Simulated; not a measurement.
# RuTe2 at 2 levels of theory: results, times and hardware

The system is a crystal of composition RuTe2. A relaxation of cell and atoms at the r²SCAN+rVV10 level (6 atoms, 6×6×4 k mesh) finished in 77 s, on 2 threads of an AMD EPYC 7R43 (Zen 3). Every run below took under five minutes.

Starting cell: 6 atoms, space group P6_3/mmc, edges of 4.395, 4.395 and 8.131 Å, angles of 90°, 90° and 120°, 22.67 Å³ per atom. Relaxation of cell and atoms, run with an electronic-structure code. Settings: plane waves to 500 eV with PAW; a 6×6×4 k mesh; no spin polarisation. r²SCAN+rVV10 took 77 s on 2 threads of an AMD EPYC 7R43 (Zen 3). Result: relaxed volume 23.33 Å³/atom, no gap.

Starting cell: 6 atoms, space group P1, edges of 4.414, 4.337 and 8.044 Å, angles of 89.8°, 89.3° and 118.9°, 22.46 Å³ per atom. Relaxation of cell and atoms, run with an electronic-structure code. Further output: fields on a grid. Settings: plane waves to 420 eV with PAW; a 6×6×2 k mesh; no spin polarisation. PBEsol took 2.9 min on 2 threads of an AMD EPYC 7R43 (Zen 3). Result: relaxed volume 22.21 Å³/atom, no gap.

The r²SCAN+rVV10 run was launched with `dft run input.yaml --threads 2 --pin off --max-ram 2211MiB --backend cpu --events-out ev --progress --plain --runs-dir out`.

Each time is the wall time of a single run on a shared host, where other jobs can slow it. The times of the program are those of a development build of December 2026. The results hold for the settings shown, and need not be converged.
